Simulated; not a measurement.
# How long does r²SCAN take for Tl4O3?

The system is a crystal of composition Tl4O3. A relaxation of cell and atoms at the r²SCAN level (14 atoms, 4×8×4 k mesh) needed 93 s, on 4 threads of an Intel Xeon Platinum 8559C (Emerald Rapids).

Starting cell: 14 atoms, space group P2_1/m, edges of 7.747, 3.503 and 11.065 Å, angles of 90°, 109.2° and 90°, 20.25 Å³ per atom. Relaxations of cell and atoms, computed with an electronic-structure code. Settings: a 4×8×4 k mesh; no spin polarisation.
- PBE (plane waves to 420 eV with PAW): 15 min on 4 threads of an Intel Xeon at 2.5 GHz (Skylake/Cascade Lake); relaxed volume 22.43 Å³/atom, gap 1.24 eV
- r²SCAN (plane waves to 500 eV with PAW): 93 s on 4 threads of an Intel Xeon Platinum 8559C (Emerald Rapids); relaxed volume 20.37 Å³/atom, gap 1.36 eV

No cost ratio is given, since the runs differ in hardware and settings.

The r²SCAN run was launched with `dft run input.yaml --threads 4 --pin off --max-ram 8192MiB --backend cpu --events-out ev --progress --plain --runs-dir out`.

Each time is the wall time of a single run on a shared host, where other jobs can slow it. The times of the program are those of a development build of December 2026. Gaps are read on the k mesh, which can miss the band edges. The results hold for the settings shown, and need not be converged.
